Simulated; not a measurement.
# Timings for CaMnBi2: PBE and r²SCAN

The system is a crystal of composition CaMnBi2. A run at the r²SCAN level (8 atoms, 4×4×2 k mesh) needed 50 s, on 2 threads of an Arm Neoverse V2.

Cell: 8 atoms, space group P4/nmm, edges of 4.500, 4.500 and 11.080 Å, angles of 90°, 28.05 Å³ per atom. Single points with forces, stress and populations, run with an electronic-structure code. Settings: a 4×4×2 k mesh; spin-polarised.

| Method | Basis | Gap (eV) | Pressure (GPa) | Largest force (eV/Å) | Net moment (μB) | Wall time | Hardware |
| --- | --- | --- | --- | --- | --- | --- | --- |
| PBE | PAW, 420 eV | none | −0.1 | 0.397 | 0.00 | 1.8 min | 1 thread, Intel Xeon at 2.5 GHz (Skylake/Cascade Lake) |
| r²SCAN | PAW, 500 eV | none | 0.8 | 0.108 | 8.96 | 50 s | 2 threads, Arm Neoverse V2 |

No ratio is drawn from the two times, since the runs differ in hardware and settings.

The r²SCAN run was launched with `dft run input.yaml --threads 2 --pin off --max-ram 5120MiB --backend cpu --events-out ev --progress --plain --runs-dir out`.

Times are wall-clock times, each measured once on a host shared with other jobs, which makes it rough. The program was a development build of December 2026, and later builds may differ in speed. With spin, its times can include a search for a lower state. Some runs may not have reached the lowest state. The results hold for the settings shown, and need not be converged.
